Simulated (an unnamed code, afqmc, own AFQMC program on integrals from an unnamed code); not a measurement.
# The cost of calculations on N2H2

N2H2 has 4 atoms, and is taken here as neutral and with spin multiplicity 1. A run at the CCSDT(Q)/cc-pVTZ level (88 basis functions) needed 19 s in the unnamed code, on one NVIDIA H100 GPU and 2 threads of an AMD EPYC 7R13 (Zen 3).

Neighbour distances: N–N 1.23 Å, N–H 1.03 Å. Single points, computed with the unnamed code.

| Method | Basis | Energy (hartree) | Correlation energy (hartree) | Wall time | Hardware | Notes |
| --- | --- | --- | --- | --- | --- | --- |
| BLYP | def2-QZVPP (174 functions) | −110.67466 | – | 2.6 s | 1 thread, Arm Neoverse V2 | unrestricted |
| PBE | def2-QZVPP (174 functions) | −110.57092 | – | 2.5 s | 1 thread, Arm Neoverse V2 | unrestricted |
| B97M-V | def2-QZVPP (174 functions) | −110.67333 | – | 7.0 s | 1 thread, Arm Neoverse V2 | unrestricted |
| r²SCAN | def2-QZVPP (174 functions) | −110.63028 | – | 4.4 s | 1 thread, Arm Neoverse V2 | unrestricted |
| HF | def2-QZVPP (174 functions) | −110.05086 | – | 4.6 s | 1 thread, Arm Neoverse V2 | unrestricted |
| B3LYP | def2-QZVPP (174 functions) | −110.69831 | – | 3.0 s | 1 thread, Arm Neoverse V2 | unrestricted |
| PBE0 | def2-QZVPP (174 functions) | −110.56654 | – | 2.8 s | 1 thread, Arm Neoverse V2 | unrestricted |
| ωB97M-V | def2-QZVPP (174 functions) | −110.65700 | – | 7.5 s | 1 thread, Arm Neoverse V2 | unrestricted |
| B2PLYP | def2-QZVPP (174 functions) | −110.61963 | – | 6.5 s | 1 thread, Arm Neoverse V2 | 2 frozen orbitals; unrestricted |
| MP2 | cc-pVDZ (38 functions) | −110.32390 | −0.31530 | 0.64 s | 1 thread, AMD EPYC 7B13 (Zen 3) | 2 frozen orbitals; unrestricted; also forces |
| RPA@PBE | cc-pVDZ (38 functions) | −110.50514 | −0.51179 | 0.73 s | 1 thread, AMD EPYC 7B13 (Zen 3) | 2 frozen orbitals; unrestricted |
| MRCISD+Q(6,7) | STO-3G (12 functions) | −108.70210 | – | 1.4 s | 1 thread, AMD EPYC 7B13 (Zen 3) | frozen core |
| CCSD(T) | def2-QZVPP (174 functions) | −110.51220 | −0.46213 | 9.5 s | 1 thread, Arm Neoverse V2 | 2 frozen orbitals |
| CCSDT | def2-SVP (38 functions) | −110.26882 | −0.35898 | 2.5 s | 1 thread, AMD EPYC 7B13 (Zen 3) | 2 frozen orbitals; no search from other starts |
| CCSDT(Q) | cc-pVDZ (38 functions) | −110.36756 | −0.35974 | 4.1 s | 1 thread, Arm Neoverse V2 | 2 frozen orbitals |

No ratio to PBE/def2-QZVPP is drawn for the higher levels, because of different hardware or settings or searches for a lower state.

The geometry is the same as above. Single point, run with afqmc (an in-house AFQMC program). Settings: cc-pVDZ (38 functions); unrestricted; 12 correlated electrons; integrals made beforehand. AFQMC/HF (phaseless, with the HF trial state; statistical error 3.01 millihartree) result: energy −110.37096 hartree.

Another geometry was used too. Neighbour distances: N–N 1.26 Å, N–H 1.01 Å. Single points, computed with the unnamed code. Settings: cc-pVTZ (88 functions); unrestricted.

| Method | Energy (hartree) | Correlation energy (hartree) | Wall time | Hardware | Notes |
| --- | --- | --- | --- | --- | --- |
| PBE | −110.53962 | – | 0.98 s | 1 thread, AMD EPYC 7R13 (Zen 3) |  |
| CCSD(T) | −110.45849 | −0.43480 | 2.0 s | 1 × NVIDIA H100 + 2 threads, AMD EPYC 7R13 (Zen 3) | 2 frozen orbitals |
| CCSDT(Q) | −110.46092 | −0.43723 | 19 s | 1 × NVIDIA H100 + 2 threads, AMD EPYC 7R13 (Zen 3) | 2 frozen orbitals |

No ratio to PBE is drawn for CCSD(T) or CCSDT(Q), since the runs differ in hardware. ⟨S²⟩ of the unrestricted determinant reaches 0.27, against 0.00 for a pure spin state. CCSDT(Q) lies 2.43 millihartree below CCSD(T). The T1 diagnostic reaches 0.064, so coupled cluster is less dependable here than usual.

The CCSDT(Q)/cc-pVTZ run was launched with `dft run in.yaml --threads 2 --pin off --events-out ev --progress --plain --max-ram 16896MiB --backend cuda --devices 0, --max-vram 18GiB`.

Each time is the wall time of a single run on a shared host, where other jobs can slow it. Other jobs may have used the GPU too. The times of the unnamed code are those of a development build of December 2026. Unless noted, its times include a search for a lower state from other starts. The results hold for the settings shown, and need not be converged.
